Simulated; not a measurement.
C6H5NS: results and run times by method

C6H5NS (SMILES C#Cc1csc(N)c1) has 13 atoms, and is taken here as neutral and with spin multiplicity 1. A run at the CCSD(T)/def2-SVP level (141 basis functions) took 54 s, on 2 threads of an Arm Neoverse V2. Every run below took under a minute.

Neighbour distances include: C–S 1.73 to 1.75 Å, C–N 1.39 Å, C–C 1.21 to 1.44 Å, N–H 1.02 Å. Single points, computed with an electronic-structure code. Each run used 2 threads of an Arm Neoverse V2.

Method   Basis                       Energy (hartree)  Correlation energy (hartree)  Wall time  Notes
MP2      def2-TZVPP (329 functions)  −683.44181        −1.31296                      19 s       12 frozen orbitals
CCSD(T)  def2-SVP (141 functions)    −682.82956        −1.16045                      54 s       12 frozen orbitals

No cost ratio is given, since the runs differ in settings.

Another geometry was used too. Neighbour distances include: C–S 1.73 to 1.74 Å, C–N 1.38 Å, C–C 1.20 to 1.42 Å, N–H 1.01 Å. Single point, computed with an electronic-structure code. Settings: def2-SVP (141 functions); no search from other starts. r²SCAN-D4 took 0.99 s on 4 threads of an Intel Xeon 6975P-C (Granite Rapids). Result: energy −683.98199 hartree.

The CCSD(T)/def2-SVP run was launched with:
    dft run input.yaml --threads 2 --pin off --max-ram 5220MiB --events-out events.jsonl --progress --plain --runs-dir runs

Each time is the wall time of a single run on a shared host, where other jobs can slow it. The times of the program are those of a development build of December 2026. Unless noted, its times include a search for a lower state from other starts. The results hold for the settings shown, and need not be converged.
